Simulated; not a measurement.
# SrScCuS3: results and run times by method

The system is a crystal of composition SrScCuS3. A relaxation of cell and atoms at the r²SCAN level (12 atoms, 8×8×4 k mesh) finished in 6.7 min, on 4 threads of an Arm Neoverse N1.

Starting cell: 12 atoms, space group Cmcm, edges of 6.760, 6.760 and 9.780 Å, angles of 90°, 90° and 147°, 20.28 Å³ per atom. Relaxations of cell and atoms, run with an electronic-structure code. Settings: an 8×8×4 k mesh; no spin polarisation. Each one ran with 4 threads of an Arm Neoverse N1.

| Method | Basis | Relaxed volume (Å³/atom) | Gap (eV) | Wall time |
| --- | --- | --- | --- | --- |
| PBE-D3(BJ) | PAW, 420 eV | 19.32 | 0.89 | 4.2 min |
| PBEsol | PAW, 420 eV | 19.28 | 0.80 | 4.4 min |
| r²SCAN | PAW, 500 eV | 20.05 | 1.15 | 6.7 min |

No ratio to PBE-D3(BJ) is drawn for r²SCAN, since the runs differ in settings.

The r²SCAN run was launched with `dft run input.yaml --threads 4 --pin off --max-ram 10240MiB --backend cpu --events-out ev --progress --plain --runs-dir out`.

Times are wall-clock times, each measured once on a shared host, where other jobs can slow it. The program was a development build of December 2026, and later builds may differ in speed. Gaps are read on the k mesh, which can miss the band edges. The results hold for the settings shown, and need not be converged.
